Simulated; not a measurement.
# The cost of calculations on C2H5F2In

C2H5F2In (SMILES FC[CH2][InH][F]) has 10 atoms, and is taken here as neutral and with spin multiplicity 1. A run at the r²SCAN-D4/def2-SVP level (107 basis functions) took 1.5 s, on 2 threads of an Intel Xeon Platinum 8375C (Ice Lake). Every run below took under ten seconds.

Neighbour distances include: In–F 1.97 Å, In–C 2.25 Å, C–F 1.40 Å, C–C 1.51 Å. Single points, computed with an electronic-structure code. Hardware for each run: 2 threads of an Intel Xeon Platinum 8375C (Ice Lake).
- r²SCAN-D4 (def2-SVP, 107 functions; no search from other starts; core potential): 1.5 s; energy −468.76116 hartree, HOMO–LUMO gap 5.23 eV
- HF (STO-3G, 52 functions): 0.48 s; energy −5956.67128 hartree

No cost ratio is given, since the runs differ in settings.

The r²SCAN-D4/def2-SVP run was launched with `dft run input.yaml --threads 2 --pin off --max-ram 4350MiB --events-out events.jsonl --progress --plain --runs-dir runs`.

Times are wall-clock times, each measured once on a host shared with other jobs, which makes it rough. The times of the program are those of a development build of December 2026. Unless noted, its times include a search for a lower state from other starts. Results belong to these settings; their convergence is not shown here.
